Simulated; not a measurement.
# The cost of calculations on CH3ClZn

CH3ClZn has 6 atoms, and is taken here as neutral and with spin multiplicity 3, which need not be its ground state. A run at the PBE0-D4/def2-TZVP level (134 basis functions) took 3.3 s, on 4 threads of an AMD EPYC 7B13 (Zen 3). Every run below took under a minute.

Neighbour distances: Zn–Cl 2.12 Å, Zn–C 1.94 Å, C–H 1.09 Å. Single points, computed with an electronic-structure code. Settings: def2-TZVP (134 functions); unrestricted; no search from other starts. Each one ran with 4 threads of an AMD EPYC 7B13 (Zen 3).
- PBE-D4 (started from an earlier run): 4.5 s; energy −2278.87281 hartree
- r²SCAN-D4 (started from an earlier run): 14 s; energy −2279.31102 hartree
- PBE0-D4: 3.3 s; energy −2278.92740 hartree

No ratio to PBE-D4 is drawn for r²SCAN-D4 or PBE0-D4, because of different settings or a start from an earlier run.

The PBE0-D4 run was launched with `dft run in.yaml --threads 4 --pin off --events-out ev --progress --plain --max-ram 3916MiB`.

Times are wall-clock times, each measured once on a shared host, where other jobs can slow it. The times of the program are those of a development build of December 2026. The results hold for the settings shown, and need not be converged.
